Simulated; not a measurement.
How long does PBE0 take for C2H9AlSi?

C2H9AlSi has 13 atoms, and is taken here as neutral and with spin multiplicity 3, which need not be its ground state. A run at the PBE0-D4/def2-TZVP level (190 basis functions) took 4.9 s, on 4 threads of an Arm Neoverse V1. Every run below took under ten seconds.

Neighbour distances: Al–Si 2.47 Å, Al–C 1.96 Å, Si–H 1.50 Å, C–H 1.10 to 1.11 Å. Single points, computed with an electronic-structure code. Settings: def2-TZVP (190 functions); unrestricted; no search from other starts. Each run used 4 threads of an Arm Neoverse V1.

Method     Energy (hartree)  Wall time  Notes
PBE-D4     −613.05932        3.0 s      started from an earlier run
r²SCAN-D4  −613.35747        6.5 s      started from an earlier run
PBE0-D4    −613.12406        4.9 s

No ratio to PBE-D4 is drawn for r²SCAN-D4 or PBE0-D4, because of different settings or a start from an earlier run.

The PBE0-D4 run was launched with:
    dft run in.yaml --threads 4 --pin off --events-out ev --progress --plain --max-ram 3916MiB

Each time is the wall time of a single run on a host shared with other jobs, which makes it rough. The times of the program are those of a development build of December 2026. The results hold for the settings shown, and need not be converged.
